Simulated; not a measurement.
# Zn31CS32: results and run times by method

The system is a supercell of composition Zn31CS32 with a charge of +2 per cell. A run at the HSE06 level (64 atoms, 1×1×1 shifted k mesh) needed 36 s, on one NVIDIA GB300 GPU and 8 threads of an Arm Neoverse V2. Every run below took under a minute.

Cell: 64 atoms, edges of 10.713 Å, angles of 90°, 19.21 Å³ per atom. Single point with forces, populations and analysis of states, computed with an electronic-structure code. Settings: plane waves to 420 eV with PAW; a 1×1×1 shifted k mesh; no spin polarisation; symmetry off. HSE06 took 36 s on one NVIDIA GB300 GPU and 8 threads of an Arm Neoverse V2. Result: gap 3.08 eV, largest force 0.369 eV/Å.

Starting cell: 64 atoms, edges of 10.713 Å, angles of 90°, 19.21 Å³ per atom. Its atoms' positions may differ from those above. Relaxation of the atoms, computed with an electronic-structure code. Further output: populations. Settings: plane waves to 420 eV with PAW; a 1×1×1 shifted k mesh; no spin polarisation; symmetry off. PBEsol took 7.9 s on one NVIDIA GB300 GPU and 8 threads of an Arm Neoverse V2. Result: gap 1.93 eV.

The HSE06 run was launched with `dft run in.yaml --threads 8 --pin off --max-ram 118750MiB --runs-dir r --events-out ev --progress --plain --backend cuda --devices 0,`.

Each time is the wall time of a single run on a host shared with other jobs, which makes it rough. Other jobs may have used the GPU too. The program was a development build of December 2026, and later builds may differ in speed. Gaps lie between the cell's highest filled and lowest empty level on the k mesh. Results belong to these settings; their convergence is not shown here.
